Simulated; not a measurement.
# The cost of calculations on Al2NH5O4

Al2NH5O4 has 12 atoms, and is taken here as neutral and with spin multiplicity 1. A run at the CCSD(T)/def2-SVP level (131 basis functions) finished in 5.5 s, on one NVIDIA H100 GPU and 2 threads of an AMD EPYC 7R13 (Zen 3), building on an earlier run. Every run below took under ten seconds.

Neighbour distances include: Al–Al 2.69 Å, Al–O 1.68 to 1.98 Å, Al–N 1.74 to 1.87 Å, O–H 0.96 Å. Single points, computed with an electronic-structure code. Settings: no search from other starts.

| Method | Basis | Energy (hartree) | Correlation energy (hartree) | HOMO–LUMO gap (eV) | Wall time | Hardware | Notes |
| --- | --- | --- | --- | --- | --- | --- | --- |
| PBE-D4 | def2-TZVP (259 functions) | −843.36864 | – | 3.92 | 3.3 s | 2 threads, AMD EPYC 7R13 (Zen 3) | started from an earlier run |
| r²SCAN-D4 | def2-TZVP (259 functions) | −843.80269 | – | 4.67 | 6.5 s | 2 threads, AMD EPYC 7R13 (Zen 3) | started from an earlier run |
| HF | 6-31G (81 functions) | −840.77413 | – | 12.42 | 0.76 s | 2 threads, AMD EPYC 7R13 (Zen 3) |  |
| LC-ωPBE | def2-TZVP (259 functions) | −843.64687 | – | 11.08 | 4.9 s | 2 threads, AMD EPYC 7R13 (Zen 3) | started from an earlier run |
| PBE0-D4 | def2-TZVP (259 functions) | −843.41303 | – | 6.14 | 6.0 s | 2 threads, AMD EPYC 7R13 (Zen 3) | started from an earlier run |
| r²SCANh-D4 | def2-TZVP (259 functions) | −843.77630 | – | 5.45 | 9.0 s | 2 threads, AMD EPYC 7R13 (Zen 3) | started from an earlier run |
| MP2 | def2-TZVP (259 functions) | −842.46922 | −1.31076 | – | 6.0 s | 2 threads, AMD EPYC 7R13 (Zen 3) | 15 frozen orbitals; started from an earlier run |
| RPA@PBE | def2-TZVP (259 functions) | −843.06959 | −1.99276 | – | 9.0 s | 2 threads, AMD EPYC 7R13 (Zen 3) | 15 frozen orbitals; started from an earlier run |
| CCSD(T) | def2-SVP (131 functions) | −841.62493 | −1.08978 | – | 5.5 s | 1 × NVIDIA H100 + 2 threads, AMD EPYC 7R13 (Zen 3) | 15 frozen orbitals; started from an earlier run |

No ratio to PBE-D4/def2-TZVP is drawn for the higher levels, because of different hardware or settings or a start from an earlier run.

The CCSD(T)/def2-SVP run was launched with `dft run in.yaml --threads 2 --pin off --events-out ev --progress --plain --max-ram 32768MiB --backend cuda --devices 0, --max-vram 18GiB`.

Each time is the wall time of a single run on a host shared with other jobs, which makes it rough. Other jobs may have used the GPU too. The program was a development build of December 2026, and later builds may differ in speed. Results belong to these settings; their convergence is not shown here.
